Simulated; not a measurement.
# AuC24 at 2 levels of theory: results, times and hardware

The system is a supercell of composition AuC24 with a charge of +1 per cell. A run at the HSE06 level (25 atoms, 1×1×1 shifted k mesh) needed 4.9 s, on one NVIDIA H100 GPU and 4 threads of an AMD EPYC 7R13 (Zen 3).

Cell: 25 atoms, edges of 5.026, 5.026 and 7.539 Å, angles of 60°, 5.39 Å³ per atom. Single point with forces, populations and analysis of states, computed with an electronic-structure code. Settings: plane waves to 420 eV with PAW; a 1×1×1 shifted k mesh; no spin polarisation; symmetry off. HSE06 took 4.9 s on one NVIDIA H100 GPU and 4 threads of an AMD EPYC 7R13 (Zen 3). Result: largest force 0.456 eV/Å.

At one k point in this cell, the results of HSE06 may be off.

Starting cell: 25 atoms, edges of 5.026, 5.026 and 7.539 Å, angles of 60°, 5.39 Å³ per atom. Its atoms' positions may differ from those above. Relaxation of the atoms, run with an electronic-structure code. Further output: populations. Settings: plane waves to 420 eV with PAW; a 1×1×1 shifted k mesh; no spin polarisation; symmetry off. PBEsol took 20 s on one NVIDIA H100 GPU and 4 threads of an AMD EPYC 7R13 (Zen 3). Result: gap 1.94 eV.

The HSE06 run was launched with `dft run in.yaml --threads 4 --pin off --max-ram 61750MiB --runs-dir r --events-out ev --progress --plain --backend cuda --devices 0, --max-vram 37GiB`.

Each time is the wall time of a single run on a host shared with other jobs, which makes it rough. Other jobs may have used the GPU too. The times of the program are those of a development build of December 2026. Gaps lie between the cell's highest filled and lowest empty level on the k mesh. The 1×1×1 mesh is coarse, and a denser one would cost more. The results hold for the settings shown, and need not be converged.
